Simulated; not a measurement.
Rb3H3: results and run times by method

Rb3H3 has 6 atoms, and is taken here as neutral and with spin multiplicity 3, which need not be its ground state. A run at the PBE0-D4/def2-TZVPD level (126 basis functions) took 6.0 s, on 4 threads of an Arm Neoverse V2. Every run below took under ten seconds.

Neighbour distances: Rb–Rb 3.71 to 4.91 Å, Rb–H 2.66 Å. No bond of normal length joins Rb3H, H and H, which come within 3.20 Å. Single points, computed with an electronic-structure code. Settings: def2-TZVPD (126 functions); unrestricted; no search from other starts; core potential. Each one ran with 4 threads of an Arm Neoverse V2.

Method     Energy (hartree)  Wall time  Notes
PBE-D4     −73.93825         3.6 s      started from an earlier run
r²SCAN-D4  −73.97981         7.0 s      started from an earlier run
PBE0-D4    −73.92885         6.0 s

No ratio to PBE-D4 is drawn for r²SCAN-D4 or PBE0-D4, because of different settings or a start from an earlier run.

The PBE0-D4 run was launched with:
    dft run in.yaml --threads 4 --pin off --events-out ev --progress --plain --max-ram 3916MiB

Times are wall-clock times, each measured once on a host shared with other jobs, which makes it rough. The times of the program are those of a development build of December 2026. The results hold for the settings shown, and need not be converged.
